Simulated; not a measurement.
# What PBE and PBE0 cost for NiAl3

NiAl3 has 4 atoms, and is taken here with a charge of +1 and with spin multiplicity 3, which need not be its ground state. A run at the PBE0-D4/def2-TZVP level (156 basis functions) finished in 17 s, on 2 threads of an Arm Neoverse V2. Every run below took under a minute.

Neighbour distances: Ni–Al 2.22 Å, Al–Al 2.66 Å. Single points, run with an electronic-structure code. Settings: def2-TZVP (156 functions); unrestricted; no search from other starts. Each one ran with 2 threads of an Arm Neoverse V2.

| Method | Energy (hartree) | Wall time | Notes |
| --- | --- | --- | --- |
| PBE-D4 | −2234.77760 | 7.0 s | started from an earlier run |
| r²SCAN-D4 | −2235.29105 | 37 s | started from an earlier run |
| PBE0-D4 | −2234.78650 | 17 s |  |

No ratio to PBE-D4 is drawn for r²SCAN-D4 or PBE0-D4, because of different settings or a start from an earlier run.

The PBE0-D4 run was launched with `dft run in.yaml --threads 2 --pin off --events-out ev --progress --plain --max-ram 4352MiB`.

Each time is the wall time of a single run on a host shared with other jobs, which makes it rough. The program was a development build of December 2026, and later builds may differ in speed. Results belong to these settings; their convergence is not shown here.
